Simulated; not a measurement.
# What r²SCAN and r²SCAN0 cost for MoH2O3Cl2

MoH2O3Cl2 has 8 atoms, and is taken here with a charge of −1 and with spin multiplicity 2. A run at the r²SCAN0/x2c-TZVPPall level (284 basis functions) took 37 s, on 4 threads of an Arm Neoverse V2. Every run below took under a minute.

Neighbour distances: Mo–Cl 2.27 to 2.33 Å, Mo–O 1.65 to 1.90 Å, O–H 0.96 Å. Single point with forces, run with an electronic-structure code. Settings: x2c-TZVPPall (284 functions); unrestricted. r²SCAN0 took 37 s on 4 threads of an Arm Neoverse V2. Result: energy −5198.91042 hartree.

Another geometry was used too. Neighbour distances: Mo–Cl 2.30 to 2.32 Å, Mo–O 1.64 to 1.91 Å, O–H 0.87 to 0.94 Å. The geometry need not be a minimum. Single point with forces, run with an electronic-structure code. Settings: def2-SVP (119 functions); unrestricted; density fitting; core potential. r²SCAN-D4 took 7.5 s on 4 threads of an Arm Neoverse V2. Result: energy −1215.16249 hartree.

The r²SCAN0/x2c-TZVPPall run was launched with `dft run in.yaml --threads 4 --pin off --events-out ev --progress --plain --max-ram 11315MiB`.

Times are wall-clock times, each measured once on a shared host, where other jobs can slow it. The times of the program are those of a development build of December 2026. Unless noted, its times include a search for a lower state from other starts. Results belong to these settings; their convergence is not shown here.
